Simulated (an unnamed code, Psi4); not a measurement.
# What CCSD(T) cost for ScNH4O2

ScNH4O2 (SMILES [NH2][Sc]([OH])[OH]) has 8 atoms, and is taken here as neutral and with spin multiplicity 1. A run at the CCSD(T)/def2-TZVPP level (213 basis functions) took 81 s in the unnamed code, on 4 threads of an Arm Neoverse V2.

Neighbour distances: Sc–O 1.87 Å, Sc–N 1.99 Å, O–H 0.95 Å, N–H 1.01 Å. Single points, computed with the unnamed code. Each run used 4 threads of an Arm Neoverse V2.

| Method | Basis | Energy (hartree) | Correlation energy (hartree) | HOMO–LUMO gap (eV) | Dipole (D) | Wall time | Notes |
| --- | --- | --- | --- | --- | --- | --- | --- |
| LDA | def2-TZVPP (213 functions) | −965.10861 | – | 3.33 | – | 1.6 s |  |
| revPBE-D4 | def2-TZVPP (213 functions) | −968.42835 | – | 3.42 | – | 1.7 s |  |
| B97M-V | def2-TZVPP (213 functions) | −968.32802 | – | 3.77 | – | 6.5 s |  |
| r²SCAN-D4 | def2-TZVPP (213 functions) | −968.44753 | – | 3.95 | 0.71 | 4.3 s | also forces |
| HSE06-D4 | def2-TZVPP (213 functions) | −968.14898 | – | 4.78 | – | 3.2 s |  |
| PBE0-D4 | def2-TZVPP (213 functions) | −968.16735 | – | 5.56 | – | 2.2 s |  |
| ωB97X-V | def2-TZVPP (213 functions) | −968.40130 | – | 9.81 | – | 6.0 s |  |
| PBE-QIDH | def2-TZVPP (213 functions) | −968.02926 | – | – | – | 4.5 s | 8 frozen orbitals |
| MP2 | def2-QZVPP (384 functions) | −967.67519 | −1.10929 | – | – | 10 s | 8 frozen orbitals |
| RPA@PBE | def2-TZVPP (213 functions) | −968.02317 | −1.56111 | – | – | 5.5 s | 8 frozen orbitals |
| CCSD(T) | def2-TZVPP (213 functions) | −967.60949 | −1.06702 | – | – | 81 s | 8 frozen orbitals |

With matching settings and hardware, PBE-QIDH/def2-TZVPP took about 2.8 times as long as LDA/def2-TZVPP, RPA@PBE/def2-TZVPP about 3.4 times and CCSD(T)/def2-TZVPP about 49 times. No ratio to LDA/def2-TZVPP is drawn for r²SCAN-D4/def2-TZVPP or MP2/def2-QZVPP, since the runs differ in settings.

Another geometry was used too. Neighbour distances: Sc–O 1.87 to 1.88 Å, Sc–N 1.99 Å, O–H 0.95 Å, N–H 1.01 Å. Single points, computed with Psi4 1.11. Settings: density fitting. Each run used 2 threads of an Intel Xeon Platinum 8259CL (Cascade Lake).

| Method | Basis | Energy (hartree) | Correlation energy (hartree) | HOMO–LUMO gap (eV) | Dipole (D) | Notes |
| --- | --- | --- | --- | --- | --- | --- |
| PBE-D4 | def2-TZVPP (213 functions) | −968.14236 | – | 3.35 | 0.66 |  |
| r²SCAN-D4 | def2-TZVPP (213 functions) | −968.44743 | – | 3.94 | 0.69 |  |
| B3LYP-D4 | def2-TZVPP (213 functions) | −968.61394 | – | 4.97 | 0.71 |  |
| MP2 | def2-QZVPP (384 functions) | −967.67494 | −1.10907 | – | – | 8 frozen orbitals; density fitting for correlation |
| CCSD(T) | def2-TZVPP (213 functions) | −967.61003 | −1.06759 | – | – | 8 frozen orbitals; density fitting for correlation |

No ratio to PBE-D4/def2-TZVPP is drawn for the higher levels, since the runs differ in settings.

The CCSD(T)/def2-TZVPP (unnamed code) run was launched with `dft run in.yaml --threads 4 --pin off --events-out ev --progress --plain --max-ram 10444MiB`.

Times are wall-clock times, each measured once on a host shared with other jobs, which makes it rough. The unnamed code was a development build of December 2026, and later builds may differ in speed. Unless noted, its times include a search for a lower state from other starts. Results belong to these settings; their convergence is not shown here.
